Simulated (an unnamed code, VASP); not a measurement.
# NaCu at 2 levels of theory: results, times and hardware

The system is a crystal of composition NaCu. A relaxation of cell and atoms at the r²SCAN level (2 atoms, 18×18×18 k mesh) needed 44 min in VASP, with 1 MPI rank on an AMD EPYC 9755.

Starting cell: 2 atoms, space group Pm-3m, edges of 3.252 Å, angles of 90°, 17.20 Å³ per atom. Relaxation of cell and atoms, run with VASP 6.6.1. Settings: plane waves to 660 eV with PAW (Cu, Na_pv); an 18×18×18 k mesh; no spin polarisation. r²SCAN took 44 min with 1 MPI rank on an AMD EPYC 9755. Result: relaxed volume 19.20 Å³/atom, no gap.

The time of r²SCAN includes a first relaxation with PBE, which took 9.8 min. A busy host probably lengthened the run of r²SCAN.

Starting cell: 6 atoms, space group Pm-3m, edges of 5.531 Å, angles of 90°, 28.21 Å³ per atom. Relaxation of cell and atoms, computed with the unnamed code. Settings: plane waves to 420 eV with PAW; an 8×8×8 k mesh; no spin polarisation. PBE result: relaxed volume 29.33 Å³/atom, no gap.

Each step of the r²SCAN run was launched with `mpirun -np 1 vasp_std > vasp.out`.

Times are wall-clock times, each measured once on a shared host, where other jobs can slow it. Results belong to these settings; their convergence is not shown here.
